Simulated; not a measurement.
# Al32O48: results and run times by method

The system is a slab of composition Al32O48. A run at the HSE06-D3(BJ) level (80 atoms, 1×1×1 k mesh) needed 8.8 s, on one NVIDIA H100 GPU and 4 threads of an AMD EPYC 7R13 (Zen 3).

Cell: 80 atoms, edges of 9.518, 9.518 and 23.672 Å, angles of 90°, 90° and 120°. Single points, computed with an electronic-structure code. Settings: a 1×1×1 k mesh; no spin polarisation. Each run used one NVIDIA H100 GPU and 4 threads of an AMD EPYC 7R13 (Zen 3).

| Method | Basis | Gap (eV) | Largest force (eV/Å) | Wall time | Notes |
| --- | --- | --- | --- | --- | --- |
| PBE | PAW, 420 eV | 0.49 | 6.447 | 2.9 s | also forces |
| RPBE | PAW, 420 eV | 0.46 | 6.235 | 2.4 s | also forces |
| r²SCAN | PAW, 500 eV | 0.80 | 7.250 | 4.9 s | also forces |
| HSE06-D3(BJ) | PAW, 420 eV | 1.62 | – | 8.8 s |  |

No ratio to PBE is drawn for r²SCAN or HSE06-D3(BJ), since the runs differ in settings. From PBE to HSE06-D3(BJ) the gap goes from 0.49 to 1.62 eV. The forces show that the atoms are well away from equilibrium.

Times are wall-clock times, each measured once on a host shared with other jobs, which makes it rough. Other jobs may have used the GPU too. The times of the program are those of a development build of December 2026. Gaps lie between the cell's highest filled and lowest empty level on the k mesh. The 1×1×1 mesh is coarse, and a denser one would cost more. Results belong to these settings; their convergence is not shown here.
